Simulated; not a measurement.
Al2NH5 at 8 levels of theory: results, times and hardware

Al2NH5 has 8 atoms, and is taken here with a charge of +1 and with spin multiplicity 2. A run at the CCSD(T)/def2-TZVPP level (185 basis functions) finished in 4.2 min, on 2 threads of an Intel Xeon at 2.8 GHz. Every run below took under five minutes.

Neighbour distances: Al–N 1.79 Å, Al–H 1.58 to 1.59 Å, N–H 1.01 Å. Single points, computed with an electronic-structure code. Settings: unrestricted. Each one ran with 2 threads of an Intel Xeon at 2.8 GHz.

Method     Basis                       Energy (hartree)  Correlation energy (hartree)  Wall time  Notes
PBE-D4     def2-TZVPP (185 functions)  −541.99066        –                             11 s
r²SCAN-D4  def2-TZVPP (185 functions)  −542.24785        –                             20 s
B3LYP-D4   def2-TZVPP (185 functions)  −542.39052        –                             16 s
PBE0-D4    def2-TZVPP (185 functions)  −542.02732        –                             19 s
ωB97M-V    def2-TZVPP (185 functions)  −542.25383        –                             34 s
B2PLYP     def2-TZVPP (185 functions)  −542.04264        –                             16 s       11 frozen orbitals
MP2        def2-QZVPP (347 functions)  −541.32469        −0.33855                      41 s       11 frozen orbitals
CCSD(T)    def2-TZVPP (185 functions)  −541.33844        −0.37047                      4.2 min    11 frozen orbitals

No ratio to PBE-D4/def2-TZVPP is drawn for the higher levels, because of different settings or searches for a lower state.

The CCSD(T)/def2-TZVPP run was launched with:
    dft run in.yaml --threads 2 --pin off --events-out ev --progress --plain --max-ram 4352MiB

Times are wall-clock times, each measured once on a host shared with other jobs, which makes it rough. The times of the program are those of a development build of December 2026. Unless noted, its times include a search for a lower state from other starts. The results hold for the settings shown, and need not be converged.
